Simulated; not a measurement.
# How long does CCSDT(Q) take for AlPH3?

AlPH3 has 5 atoms, and is taken here as neutral and with spin multiplicity 2. A run at the CCSDT(Q)/cc-pVTZ level (110 basis functions) needed 34 s, on one NVIDIA H100 GPU and 2 threads of an AMD EPYC 7R13 (Zen 3).

Neighbour distances: Al–P 2.34 Å, P–H 1.42 Å, Al–H 1.61 Å. Single points, run with an electronic-structure code.

| Method | Basis | Energy (hartree) | Correlation energy (hartree) | Wall time | Hardware | Notes |
| --- | --- | --- | --- | --- | --- | --- |
| PBE | cc-pVTZ (110 functions) | −585.25896 | – | 9.0 s | 1 × NVIDIA H100 + 2 threads, AMD EPYC 7R13 (Zen 3) | unrestricted |
| r²SCAN | cc-pVTZ (110 functions) | −585.50674 | – | 8.0 s | 1 × NVIDIA H100 + 2 threads, AMD EPYC 7R13 (Zen 3) | unrestricted |
| HF | cc-pVTZ (110 functions) | −584.39515 | – | 1.4 s | 1 thread, AMD EPYC 7R13 (Zen 3) | unrestricted |
| B3LYP | cc-pVTZ (110 functions) | −585.60563 | – | 7.5 s | 1 × NVIDIA H100 + 2 threads, AMD EPYC 7R13 (Zen 3) | unrestricted |
| PBE0 | cc-pVTZ (110 functions) | −585.31530 | – | 11 s | 1 × NVIDIA H100 + 2 threads, AMD EPYC 7R13 (Zen 3) | unrestricted |
| ωB97M-V | cc-pVTZ (110 functions) | −585.50819 | – | 14 s | 1 × NVIDIA H100 + 2 threads, AMD EPYC 7R13 (Zen 3) | unrestricted |
| B2PLYP | cc-pVTZ (110 functions) | −585.31468 | – | 11 s | 1 × NVIDIA H100 + 2 threads, AMD EPYC 7R13 (Zen 3) | 10 frozen orbitals; unrestricted |
| MP2 | cc-pVDZ (51 functions) | −585.66747 | −0.17492 | 1.1 s | 1 thread, Arm Neoverse V1 | 10 frozen orbitals; restricted open-shell; scalar-relativistic; also forces |
| RPA@PBE | cc-pVTZ (110 functions) | −584.81433 | −0.44494 | 9.5 s | 1 × NVIDIA H100 + 2 threads, AMD EPYC 7R13 (Zen 3) | 10 frozen orbitals; unrestricted |
| CCSD(T) | cc-pVTZ (110 functions) | −584.65982 | −0.26466 | 14 s | 1 × NVIDIA H100 + 2 threads, AMD EPYC 7R13 (Zen 3) | 10 frozen orbitals; unrestricted |
| CCSDT(Q) | cc-pVTZ (110 functions) | −584.66168 | −0.26652 | 34 s | 1 × NVIDIA H100 + 2 threads, AMD EPYC 7R13 (Zen 3) | 10 frozen orbitals; unrestricted |

No ratio to PBE/cc-pVTZ is drawn for the higher levels, because of different hardware or settings or searches for a lower state. CCSDT(Q)/cc-pVTZ lies 1.86 millihartree below CCSD(T)/cc-pVTZ.

The CCSDT(Q)/cc-pVTZ run was launched with `dft run in.yaml --threads 2 --pin off --events-out ev --progress --plain --max-ram 24576MiB --backend cuda --devices 0, --max-vram 18GiB`.

Each time is the wall time of a single run on a shared host, where other jobs can slow it. Other jobs may have used the GPU too. The program was a development build of December 2026, and later builds may differ in speed. Unless noted, its times include a search for a lower state from other starts. The results hold for the settings shown, and need not be converged.
